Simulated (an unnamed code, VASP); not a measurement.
# Timings for CaMg2As2: PBE, HSE06 and more

The system is a crystal of composition CaMg2As2. A run at the HSE06 level (5 atoms, 6×6×2 k mesh) needed 33 s in the unnamed code, on one NVIDIA H100 GPU and 2 threads of an AMD EPYC 7R13 (Zen 3).

Cell: 5 atoms, space group P-3m1, edges of 4.347, 4.347 and 7.116 Å, angles of 90°, 90° and 120°, 23.29 Å³ per atom. Single points with forces, stress and bands on a path, computed with the unnamed code. Settings: no spin polarisation.

| Method | Basis | k mesh | Gap (eV) | Pressure (GPa) | Largest force (eV/Å) | Wall time | Hardware | Notes |
| --- | --- | --- | --- | --- | --- | --- | --- | --- |
| PBE | PAW, 420 eV | 12×12×4 | 1.26 | 1.0 | 0.131 | 11 s | 2 threads, AMD EPYC 7R13 (Zen 3) |  |
| r²SCAN | PAW, 500 eV | 12×12×4 | 1.67 | 0.0 | 0.001 | 19 s | 2 threads, AMD EPYC 7R13 (Zen 3) | also fields on a grid |
| HF | PAW, 420 eV | 6×6×2 | 7.09 | 4.2 | 0.298 | 91 s | 1 × NVIDIA H100 + 2 threads, AMD EPYC 7R13 (Zen 3) |  |
| HSE06 | PAW, 420 eV | 6×6×2 | 1.91 | 0.2 | 0.008 | 33 s | 1 × NVIDIA H100 + 2 threads, AMD EPYC 7R13 (Zen 3) |  |
| PBE0 | PAW, 420 eV | 6×6×2 | 2.56 | 0.2 | 0.010 | 38 s | 1 × NVIDIA H100 + 2 threads, AMD EPYC 7R13 (Zen 3) |  |

No ratio to PBE is drawn for r²SCAN, HSE06 or PBE0, since the runs differ in hardware or settings.

Starting cell: 5 atoms, space group P-3m1, edges of 4.377, 4.377 and 7.140 Å, angles of 90°, 90° and 120°, 23.69 Å³ per atom. Relaxation of cell and atoms, computed with VASP 6.6.1. Settings: plane waves to 660 eV with PAW (As, Ca_sv, Mg); a 6×6×4 k mesh; no spin polarisation; r²SCAN. Result: relaxed volume 23.30 Å³/atom, gap 1.66 eV.

r²SCAN includes a first relaxation with PBE.

Each step of the r²SCAN (VASP) run was launched with `mpirun -np 1 vasp_std > vasp.out`.

Each time is the wall time of a single run on a host shared with other jobs, which makes it rough. Other jobs may have used the GPU too. The unnamed code was a development build of December 2026, and later builds may differ in speed. Gaps are read on the k mesh, which can miss the band edges. Results belong to these settings; their convergence is not shown here.
